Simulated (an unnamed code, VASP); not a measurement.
# Ge2SiSb4: PBEsol and r²SCAN

The system is a crystal of composition Ge2SiSb4. A relaxation of cell and atoms at the r²SCAN+rVV10 level (7 atoms, 4×6×4 k mesh) finished in 2.7 min in the unnamed code, on 4 threads of an Arm Neoverse V1.

Starting cell: 7 atoms, space group P2/m, edges of 6.767, 4.087 and 6.656 Å, angles of 90°, 112.8° and 90°, 24.24 Å³ per atom. Relaxation of cell and atoms, run with the unnamed code. Settings: plane waves to 500 eV with PAW; a 4×6×4 k mesh; no spin polarisation. r²SCAN+rVV10 took 2.7 min on 4 threads of an Arm Neoverse V1. Result: relaxed volume 24.74 Å³/atom, no gap.

The cell is the same as at the start above. Single point with forces and stress, computed with VASP 6.6.1. Settings: plane waves to 500 eV with PAW (Ge_d, Sb, Si); a 4×6×4 k mesh; no spin polarisation; PBEsol. Result: no gap, pressure 0.1 GPa, largest force 0.017 eV/Å.

The r²SCAN+rVV10 run was launched with `dft run input.yaml --threads 4 --pin off --max-ram 4608MiB --backend cpu --events-out ev --progress --plain --runs-dir out`.

Times are wall-clock times, each measured once on a host shared with other jobs, which makes it rough. The unnamed code was a development build of December 2026, and later builds may differ in speed. The results hold for the settings shown, and need not be converged.
